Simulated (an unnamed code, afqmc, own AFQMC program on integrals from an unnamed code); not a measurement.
# AlHO at 19 levels of theory: results, times and hardware

AlHO has 3 atoms, and is taken here as neutral and with spin multiplicity 1. A run at the AFQMC/CISD/def2-TZVP level (74 basis functions) finished in afqmc, on one NVIDIA H100 GPU and 2 threads of an AMD EPYC 7R13 (Zen 3), building on an earlier run.

Neighbour distances: Al–O 1.67 Å, O–H 0.95 Å. The geometry need not be a minimum. Single points, run with the unnamed code.

| Method | Basis | Energy (hartree) | Correlation energy (hartree) | HOMO–LUMO gap (eV) | Dipole (D) | Wall time | Hardware | Notes |
| --- | --- | --- | --- | --- | --- | --- | --- | --- |
| PBE | 6-31G (24 functions) | −318.02555 | – | 4.27 | – | 0.30 s | 1 thread, Arm Neoverse V2 |  |
| B97M-V | 6-31G (24 functions) | −318.16339 | – | – | – | 1.3 s | 1 thread, Arm Neoverse V2 |  |
| r²SCAN | 6-31G (24 functions) | −318.17523 | – | – | 1.75 | 0.84 s | 1 thread, Arm Neoverse V2 | also forces |
| HF | 6-31G (24 functions) | −317.36045 | – | 10.39 | 1.34 | 0.27 s | 1 thread, AMD EPYC 7R43 (Zen 3) | also forces |
| B3LYP | 6-31G (24 functions) | −318.26643 | – | – | – | 0.33 s | 1 thread, Arm Neoverse V2 |  |
| CAM-B3LYP | 6-31G (24 functions) | −318.22238 | – | – | – | 0.39 s | 1 thread, Arm Neoverse V2 |  |
| ωB97M-V | 6-31G (24 functions) | −318.21140 | – | 9.63 | 1.35 | 1.8 s | 1 thread, Arm Neoverse V2 | also forces |
| B2PLYP | 6-31G (24 functions) | −318.03796 | – | – | – | 0.45 s | 1 thread, Arm Neoverse V2 | 6 frozen orbitals |
| MP2 | 6-31G (24 functions) | −317.51283 | −0.15238 | – | – | 0.18 s | 1 thread, Arm Neoverse V1 | 6 frozen orbitals; also forces |
| RPA@PBE | 6-31G (24 functions) | −317.59012 | −0.24774 | – | – | 0.66 s | 1 thread, Arm Neoverse V2 | 6 frozen orbitals |
| MRCISD+Q(2,2) | 6-31G (24 functions) | −317.52612 | – | – | – | 0.54 s | 1 thread, Arm Neoverse V2 | frozen core |
| SC-NEVPT2(2,2) | 6-31G (24 functions) | −317.51512 | – | – | – | 0.27 s | 1 thread, Arm Neoverse V2 | frozen core |
| CCSD(T) | 6-31G (24 functions) | −317.52746 | −0.16701 | – | – | 0.24 s | 1 thread, Arm Neoverse V2 | 6 frozen orbitals; also forces |
| CCSD(T) | def2-QZVPP (157 functions) | −317.80562 | −0.34664 | – | – | 13 s | 1 thread, Intel Xeon Platinum 8259CL (Cascade Lake) | 6 frozen orbitals |
| BCCD(T) | 6-31G (24 functions) | −317.52764 | −0.16719 | – | – | 0.21 s | 1 thread, Arm Neoverse V2 | 6 frozen orbitals |
| CCSDT | cc-pVDZ (37 functions) | −317.66487 | −0.25945 | – | – | 1.4 s | 1 thread, Arm Neoverse V1 | 6 frozen orbitals |
| CCSDT(Q) | 6-31G (24 functions) | −317.52837 | −0.16791 | – | – | 0.57 s | 1 thread, Arm Neoverse V2 | 6 frozen orbitals |
| CCSDTQ | 6-31G (24 functions) | −317.52829 | −0.16783 | – | – | 6.0 s | 1 thread, Arm Neoverse V2 | 6 frozen orbitals |
| CCSDTQ | cc-pVDZ (37 functions) | −317.66558 | −0.26016 | – | – | 4.3 s | 1 × NVIDIA H100 + 2 threads, AMD EPYC 7R13 (Zen 3) | 6 frozen orbitals |
| full CI | 6-31G (24 functions) | −317.52829 | – | – | – | 76 s | 1 thread, Arm Neoverse V2 | 6 frozen orbitals |

With matching settings and hardware, CCSDTQ/6-31G took about 4.7 times as long as B97M-V/6-31G, and full CI/6-31G about 59 times. No ratio to B97M-V/6-31G is drawn for the other higher levels, because of different hardware or settings or a very short run. CCSDTQ/6-31G lies 0.83 millihartree below CCSD(T)/6-31G.

Another geometry was used too. Neighbour distances: Al–O 1.68 Å, O–H 0.95 Å. Single point, computed with afqmc (an in-house AFQMC program). Settings: def2-TZVP (74 functions); 10 correlated electrons; integrals made beforehand. AFQMC/CISD (phaseless, with the CISD trial state; statistical error 0.14 millihartree) result: energy −317.76724 hartree.

The AFQMC/CISD/def2-TZVP run was launched with `afqmc ham --method phaseless --trial cisd --walkers 4000 --populations 20 --least-time 60 --time-step 0.005 --steps-per-block 50 --equilibration-blocks 28 --max-blocks 4000 --target-error 0.00019 --factor-cut 1e-05 --seed 4946 --release-times 0.24,0.51,0.99,1.62,2.4 --release-step 0.03 --release-every 3 --taylor-order 6`.

Times are wall-clock times, each measured once on a shared host, where other jobs can slow it. Other jobs may have used the GPU too. The unnamed code was a development build of December 2026, and later builds may differ in speed. Unless noted, its times include a search for a lower state from other starts. Results belong to these settings; their convergence is not shown here.
